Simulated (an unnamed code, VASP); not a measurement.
# Si63N: results and run times by method

The system is a supercell of composition Si63N with a charge of −1 per cell. A run at the HSE06 level (64 atoms, 2×2×2 k mesh) took 7.2 min in the unnamed code, on 8 threads of an AMD EPYC 7R13 (Zen 3).

Cell: 64 atoms, edges of 10.862 Å, angles of 90°, 20.02 Å³ per atom. Single point with forces, run with the unnamed code. Settings: plane waves to 420 eV with PAW; a 2×2×2 k mesh; no spin polarisation. HSE06 took 7.2 min on 8 threads of an AMD EPYC 7R13 (Zen 3). Result: gap 0.18 eV, largest force 0.068 eV/Å.

Another structure of this composition: 64 atoms, edges of 10.866 Å, angles of 90°, 20.04 Å³ per atom. Single point with forces and stress, computed with VASP 6.6.1. Settings: plane waves to 520 eV with PAW (N, Si); a 1×1×1 shifted k mesh; no spin polarisation; symmetry off. PBEsol result: largest force 0.366 eV/Å.

A busy host probably lengthened the run of PBEsol.

The HSE06 run was launched with `dft run input.yaml --threads 8 --pin off --max-ram 32768MiB --backend cpu --events-out ev --progress --plain --runs-dir out`.

Times are wall-clock times, each measured once on a shared host, where other jobs can slow it. The times of the unnamed code are those of a development build of December 2026. Gaps lie between the cell's highest filled and lowest empty level on the k mesh. The results hold for the settings shown, and need not be converged.
